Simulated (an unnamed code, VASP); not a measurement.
# Mg3Zn: results and run times by method

The system is a crystal of composition Mg3Zn. A relaxation of cell and atoms at the r²SCAN+rVV10 level (4 atoms, 8×8×4 k mesh) finished in 48 min in VASP, with 1 MPI rank on an AMD EPYC (Zen 5).

Starting cell: 4 atoms, space group P4/mmm, edges of 3.226, 3.226 and 7.650 Å, angles of 90°, 19.90 Å³ per atom. Relaxation of cell and atoms, computed with VASP 6.6.1. Settings: plane waves to 660 eV with PAW (Mg, Zn); an 8×8×4 k mesh; no spin polarisation. r²SCAN+rVV10 took 48 min with 1 MPI rank on an AMD EPYC (Zen 5). Result: relaxed volume 19.73 Å³/atom, no gap.

The time of r²SCAN+rVV10 includes a first relaxation with PBE, which took 6.0 min.

Starting cell: 8 atoms, space group P1, edges of 3.228, 6.437 and 7.683 Å, angles of 88.1°, 89.7° and 89.7°, 19.94 Å³ per atom. Relaxation of cell and atoms, run with the unnamed code. Further output: fields on a grid. Settings: plane waves to 420 eV with PAW; a 6×4×2 k mesh; no spin polarisation; PBEsol. Result: relaxed volume 19.94 Å³/atom, no gap.

Each step of the r²SCAN+rVV10 run was launched with `mpirun -np 1 vasp_std > vasp.out`.

Times are wall-clock times, each measured once on a host shared with other jobs, which makes it rough. Results belong to these settings; their convergence is not shown here.
